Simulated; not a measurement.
# C3H3F2Li: results and run times by method

C3H3F2Li has 9 atoms, and is taken here as neutral and with spin multiplicity 1. A run at the r²SCAN-D4/def2-SVP level (94 basis functions) took 1.9 s, on 2 threads of an Arm Neoverse V1.

Neighbour distances: C–F 1.42 Å, C–C 1.31 to 1.47 Å, Li–F 1.55 to 1.86 Å, C–H 1.06 to 1.08 Å. Single points, run with an electronic-structure code. Each run used 2 threads of an Arm Neoverse V1.
- r²SCAN-D4 (def2-SVP, 94 functions; no search from other starts): 1.9 s; energy −322.90171 hartree
- HF (STO-3G, 33 functions): 0.24 s; energy −317.28745 hartree

No cost ratio is given, since the runs differ in settings.

The r²SCAN-D4/def2-SVP run was launched with `dft run input.yaml --threads 2 --pin off --max-ram 4350MiB --events-out events.jsonl --progress --plain --runs-dir runs`.

Times are wall-clock times, each measured once on a shared host, where other jobs can slow it. The times of the program are those of a development build of December 2026. Unless noted, its times include a search for a lower state from other starts. The results hold for the settings shown, and need not be converged.
